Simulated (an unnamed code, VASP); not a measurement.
# Cu3Se2 at 3 levels of theory: results, times and hardware

The system is a crystal of composition Cu3Se2. A run at the HSE06 level (10 atoms, 2×2×3 k mesh) finished in VASP.

Starting cell: 10 atoms, space group P-42_1m, edges of 6.325, 6.325 and 4.318 Å, angles of 90°, 17.27 Å³ per atom. Relaxations of cell and atoms, run with the unnamed code. Settings: a 6×6×10 k mesh; no spin polarisation.
- PBE (plane waves to 420 eV with PAW): 21 min on 1 thread of an Intel Xeon at 2.5 GHz (Skylake/Cascade Lake); relaxed volume 17.85 Å³/atom, no gap
- r²SCAN (plane waves to 500 eV with PAW): 3.8 min on 4 threads of an Arm Neoverse V2; relaxed volume 17.33 Å³/atom, no gap

No cost ratio is given, since the runs differ in hardware and settings.

Another cell: 10 atoms, space group P-42_1m, edges of 6.407, 6.407 and 4.282 Å, angles of 90°, 17.58 Å³ per atom. Single point with forces, stress and fields on a grid, computed with VASP 6.6.1. Settings: plane waves to 520 eV with PAW (Cu, Se); a 2×2×3 k mesh; no spin polarisation; HSE06 (PRECFOCK = Fast). Result: no gap, pressure 1.1 GPa, largest force 0.508 eV/Å.

The forces show that the atoms are well away from equilibrium.

Each step of the HSE06 run was launched with `mpirun -np 4 vasp_std > vasp.out`.

Each time is the wall time of a single run on a shared host, where other jobs can slow it. The unnamed code was a development build of December 2026, and later builds may differ in speed. The 2×2×3 mesh is coarse, and a denser one would cost more. The results hold for the settings shown, and need not be converged.
